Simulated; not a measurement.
BH5SO2 at 12 levels of theory: results, times and hardware

BH5SO2 has 9 atoms, and is taken here as neutral and with spin multiplicity 1. A run at the CCSD(T)/def2-TZVPP level (205 basis functions) took 67 s, on 4 threads of an AMD EPYC 7R43 (Zen 3). Every run below took under five minutes.

Neighbour distances: B–O 1.36 Å, S–H 1.34 to 1.35 Å, O–H 0.96 Å, B–H 1.20 Å. No bond of normal length joins BH3O2 and H2S, which come within 2.20 Å. The geometry need not be a minimum. Single points, computed with an electronic-structure code. Hardware for each run: 4 threads of an AMD EPYC 7R43 (Zen 3).

Method     Basis                       Energy (hartree)  Correlation energy (hartree)  HOMO–LUMO gap (eV)  Wall time  Notes
BLYP-D4    def2-TZVPP (205 functions)  −576.65716        –                             –                   2.0 s
PBE-D4     def2-TZVPP (205 functions)  −576.31414        –                             –                   2.0 s
B97M-V     def2-TZVPP (205 functions)  −576.55253        –                             –                   7.5 s
r²SCAN-D4  def2-TZVPP (205 functions)  −576.57053        –                             –                   3.5 s
HF         STO-3G (29 functions)       −568.20308        –                             –                   0.20 s
B3LYP-D4   def2-TZVPP (205 functions)  −576.72874        –                             –                   2.9 s
PBE0-D4    def2-TZVPP (205 functions)  −576.35464        –                             7.71                2.9 s
ωB97M-V    def2-TZVPP (205 functions)  −576.60269        –                             –                   7.0 s
B2PLYP     def2-TZVPP (205 functions)  −576.44200        –                             –                   5.5 s      8 frozen orbitals
MP2        def2-QZVPP (391 functions)  −575.91452        −0.83963                      –                   16 s       8 frozen orbitals
RPA@PBE    def2-TZVPP (205 functions)  −576.26658        −1.25809                      –                   4.5 s      8 frozen orbitals
CCSD(T)    def2-TZVPP (205 functions)  −575.89681        −0.84231                      –                   67 s       8 frozen orbitals

On like hardware and at like settings, B2PLYP/def2-TZVPP took about 2.7 times as long as PBE-D4/def2-TZVPP, RPA@PBE/def2-TZVPP about 2.2 times and CCSD(T)/def2-TZVPP about 33 times. No ratio to PBE-D4/def2-TZVPP is drawn for MP2/def2-QZVPP, since the runs differ in settings.

The CCSD(T)/def2-TZVPP run was launched with:
    dft run in.yaml --threads 4 --pin off --events-out ev --progress --plain --max-ram 9574MiB

Times are wall-clock times, each measured once on a shared host, where other jobs can slow it. The program was a development build of December 2026, and later builds may differ in speed. Unless noted, its times include a search for a lower state from other starts. The results hold for the settings shown, and need not be converged.
